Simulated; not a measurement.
# How long does CCSD(T) take for C2H6SiZn?

C2H6SiZn (SMILES C=[CH][Zn][SiH3]) has 10 atoms, and is taken here as neutral and with spin multiplicity 1. A run at the CCSD(T)/def2-TZVPP level (252 basis functions) finished in 93 s, on 4 threads of an AMD EPYC 7R43 (Zen 3). Every run below took under five minutes.

Neighbour distances include: Zn–Si 2.37 Å, Zn–C 1.94 Å, C–C 1.33 Å, Si–H 1.49 Å. Single points, run with an electronic-structure code. Each run used 4 threads of an AMD EPYC 7R43 (Zen 3).

| Method | Basis | Energy (hartree) | Correlation energy (hartree) | HOMO–LUMO gap (eV) | Dipole (D) | Wall time | Notes |
| --- | --- | --- | --- | --- | --- | --- | --- |
| LDA | def2-TZVPP (252 functions) | −2143.88249 | – | 4.01 | – | 1.1 s |  |
| BLYP-D4 | def2-TZVPP (252 functions) | −2148.76126 | – | 4.07 | – | 1.5 s |  |
| B97M-V | def2-TZVPP (252 functions) | −2148.27692 | – | 4.48 | – | 6.5 s |  |
| r²SCAN-D4 | def2-TZVPP (252 functions) | −2148.61337 | – | 4.52 | 0.79 | 3.6 s | also forces |
| HSE06-D4 | def2-TZVPP (252 functions) | −2148.22294 | – | 5.22 | – | 3.0 s |  |
| PBE0-D4 | def2-TZVPP (252 functions) | −2148.23678 | – | 5.98 | – | 2.9 s |  |
| r²SCAN0-D4 | def2-TZVPP (252 functions) | −2148.56240 | – | 6.23 | – | 4.1 s |  |
| B2PLYP | def2-TZVPP (252 functions) | −2148.22664 | – | – | – | 4.7 s | 16 frozen orbitals |
| MP2 | def2-QZVPP (464 functions) | −2147.04232 | −1.03047 | – | – | 16 s | 16 frozen orbitals |
| RPA@PBE | def2-TZVPP (252 functions) | −2147.33829 | −1.45314 | – | – | 3.8 s | 16 frozen orbitals |
| CCSD(T) | def2-TZVPP (252 functions) | −2146.95494 | −0.99648 | – | – | 93 s | 16 frozen orbitals |

On like hardware and at like settings, B2PLYP/def2-TZVPP took about 4.1 times as long as LDA/def2-TZVPP, RPA@PBE/def2-TZVPP about 3.3 times and CCSD(T)/def2-TZVPP about 80 times. No ratio to LDA/def2-TZVPP is drawn for r²SCAN-D4/def2-TZVPP or MP2/def2-QZVPP, since the runs differ in settings.

The CCSD(T)/def2-TZVPP run was launched with `dft run in.yaml --threads 4 --pin off --events-out ev --progress --plain --max-ram 10444MiB`.

Each time is the wall time of a single run on a host shared with other jobs, which makes it rough. The times of the program are those of a development build of December 2026. Unless noted, its times include a search for a lower state from other starts. Results belong to these settings; their convergence is not shown here.
